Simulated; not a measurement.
# How long does CCSD(T) take for Sn2H?

Sn2H has 3 atoms, and is taken here with a charge of −1 and with spin multiplicity 1. A run at the CCSD(T)/def2-TZVPD level (121 basis functions) took 8.0 s, on 4 threads of an Arm Neoverse V1, building on an earlier run.

Neighbour distances: Sn–Sn 2.74 Å, Sn–H 1.97 Å. Single points, computed with an electronic-structure code. Settings: def2-TZVPD (121 functions); core potential. Each one ran with 4 threads of an Arm Neoverse V1.

| Method | Energy (hartree) | Correlation energy (hartree) | HOMO–LUMO gap (eV) | Wall time | Notes |
| --- | --- | --- | --- | --- | --- |
| PBE-D4 | −429.26312 | – | 1.52 | 1.3 s | no search from other starts; started from an earlier run |
| r²SCAN-D4 | −429.41962 | – | 1.79 | 2.0 s | no search from other starts; started from an earlier run |
| PBE0-D4 | −429.27175 | – | 2.77 | 1.5 s |  |
| CCSD(T) | −427.96717 | −0.66081 | – | 8.0 s | 8 frozen orbitals; no search from other starts; started from an earlier run |

No ratio to PBE-D4 is drawn for r²SCAN-D4, PBE0-D4 or CCSD(T), because of different settings or a start from an earlier run. The highest filled level lies above zero in at least one run, where the extra charge is then held only by the finite basis.

The CCSD(T) run was launched with `dft run in.yaml --threads 4 --pin off --events-out ev --progress --plain --max-ram 3916MiB`.

Each time is the wall time of a single run on a shared host, where other jobs can slow it. The times of the program are those of a development build of December 2026. Unless noted, its times include a search for a lower state from other starts. Results belong to these settings; their convergence is not shown here.
